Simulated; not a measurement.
BSnH4F: results and run times by method

BSnH4F has 7 atoms, and is taken here as neutral and with spin multiplicity 1. A run at the CCSD(T)/def2-TZVPP level (168 basis functions) needed 59 s, on 2 threads of an Arm Neoverse V2. Every run below took under five minutes.

Neighbour distances include: B–Sn 2.12 Å, B–F 1.33 Å, Sn–H 2.06 Å, B–H 1.31 Å. No bond of normal length joins BSnH2F and H2, which come within 2.92 Å. Single points, computed with an electronic-structure code. Settings: def2-TZVPP (168 functions); core potential. Hardware for each run: 2 threads of an Arm Neoverse V2.

Method     Energy (hartree)  Correlation energy (hartree)  HOMO–LUMO gap (eV)  Wall time  Notes
PBE-D4     −341.28884        –                             –                   1.6 s
r²SCAN-D4  −341.44838        –                             –                   3.5 s
B3LYP-D4   −341.52165        –                             –                   2.4 s
PBE0-D4    −341.29946        –                             3.67                2.4 s
ωB97M-V    −341.32466        –                             –                   8.0 s
CCSD(T)    −340.56199        −0.74835                      –                   59 s       6 frozen orbitals

At the same numerical settings on the same kind of machine, r²SCAN-D4 took about 2.2 times as long as PBE-D4, ωB97M-V about 5.0 times and CCSD(T) about 37 times.

The CCSD(T) run was launched with:
    dft run in.yaml --threads 2 --pin off --events-out ev --progress --plain --max-ram 4352MiB

Each time is the wall time of a single run on a host shared with other jobs, which makes it rough. The times of the program are those of a development build of December 2026. Unless noted, its times include a search for a lower state from other starts. Results belong to these settings; their convergence is not shown here.
